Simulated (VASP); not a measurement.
# How long does HSE06 take for In4O5?

The system is a periodic cell of composition In4O5. A run at the HSE06 level (9 atoms, 1×1×1 k mesh) finished in 38 s in VASP, with 1 MPI rank on an Intel Xeon 6975P-C (Granite Rapids).

Cell: 9 atoms, edges of 5.782 Å, angles of 56.7°, 14.01 Å³ per atom. Single points with forces and stress, run with VASP 6.6.1. Settings: plane waves to 520 eV with PAW (In_d, O); no spin polarisation.

| Method | k mesh | Gap (eV) | Pressure (GPa) | Largest force (eV/Å) | Wall time | Hardware | Notes |
| --- | --- | --- | --- | --- | --- | --- | --- |
| PBE | 1×1×1 | – | 8.8 | 1.133 | 14 s | 1 MPI rank, Intel Xeon 6975P-C (Granite Rapids) | also fields on a grid |
| HSE06 | 1×1×1 | – | 0.5 | 1.072 | 38 s | 1 MPI rank, Intel Xeon 6975P-C (Granite Rapids) | PRECFOCK = Fast; also fields on a grid |
| HSE06 | 2×2×2 | 1.22 | 1.8 | 1.392 | 35 min | 1 MPI rank, AMD EPYC (Zen 3) | PRECFOCK = Fast |

On like hardware and at like settings, HSE06 (1×1×1 mesh) took about 2.8 times as long as PBE. No ratio to PBE is drawn for HSE06 (2×2×2 mesh), since the runs differ in hardware and settings. The forces show that the atoms are well away from equilibrium. The times of HSE06 (1×1×1 mesh) and HSE06 (2×2×2 mesh) include a first step with PBE, which took 11 s and 2.2 min.

Each step of the HSE06 (1×1×1 mesh) run was launched with `mpirun -np 1 vasp_gam > vasp.out`.

Each time is the wall time of a single run on a shared host, where other jobs can slow it. Gaps are read on the k mesh, which can miss the band edges. The 1×1×1 mesh is coarse, and a denser one would cost more. Results belong to these settings; their convergence is not shown here.
